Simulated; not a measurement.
Timings for CH5NSn: LDA, CCSD(T) and more

CH5NSn (SMILES [CH2]1[NH][SnH2]1) has 8 atoms, and is taken here as neutral and with spin multiplicity 1. A run at the CCSD(T)/def2-TZVPP level (182 basis functions) needed 62 s, on 2 threads of an AMD EPYC 7R32. Every run below took under five minutes.

Neighbour distances include: Sn–N 2.58 Å, Sn–C 2.54 Å, C–N 1.29 Å, Sn–H 1.75 to 1.76 Å. Single points, run with an electronic-structure code. Settings: core potential. Each run used 2 threads of an AMD EPYC 7R32.

Method      Basis                       Energy (hartree)  Correlation energy (hartree)  HOMO–LUMO gap (eV)  Dipole (D)  Wall time  Notes
LDA         def2-TZVPP (182 functions)  −308.95747        –                             2.66                –           1.1 s
revPBE-D4   def2-TZVPP (182 functions)  −310.17814        –                             2.70                –           1.8 s
B97M-V      def2-TZVPP (182 functions)  −310.13111        –                             2.89                –           7.5 s
r²SCAN-D4   def2-TZVPP (182 functions)  −310.16251        –                             2.98                2.31        3.9 s      also forces
HSE06-D4    def2-TZVPP (182 functions)  −310.02256        –                             3.61                –           2.8 s
PBE0-D4     def2-TZVPP (182 functions)  −310.02984        –                             4.36                –           2.4 s
r²SCAN0-D4  def2-TZVPP (182 functions)  −310.11762        –                             4.56                –           4.1 s
PBE-QIDH    def2-TZVPP (182 functions)  −309.80943        –                             –                   –           6.0 s      6 frozen orbitals
MP2         def2-QZVPP (346 functions)  −309.49491        −0.94655                      –                   –           19 s       6 frozen orbitals
RPA@PBE     def2-TZVPP (182 functions)  −309.60320        −1.10754                      –                   –           5.5 s      6 frozen orbitals
CCSD(T)     def2-TZVPP (182 functions)  −309.29749        −0.75539                      –                   –           62 s       6 frozen orbitals

With matching settings and hardware, PBE-QIDH/def2-TZVPP took about 5.2 times as long as LDA/def2-TZVPP, RPA@PBE/def2-TZVPP about 4.8 times and CCSD(T)/def2-TZVPP about 54 times. No ratio to LDA/def2-TZVPP is drawn for r²SCAN-D4/def2-TZVPP or MP2/def2-QZVPP, since the runs differ in settings.

The CCSD(T)/def2-TZVPP run was launched with:
    dft run in.yaml --threads 2 --pin off --events-out ev --progress --plain --max-ram 4352MiB

Times are wall-clock times, each measured once on a shared host, where other jobs can slow it. The program was a development build of December 2026, and later builds may differ in speed. Unless noted, its times include a search for a lower state from other starts. The results hold for the settings shown, and need not be converged.
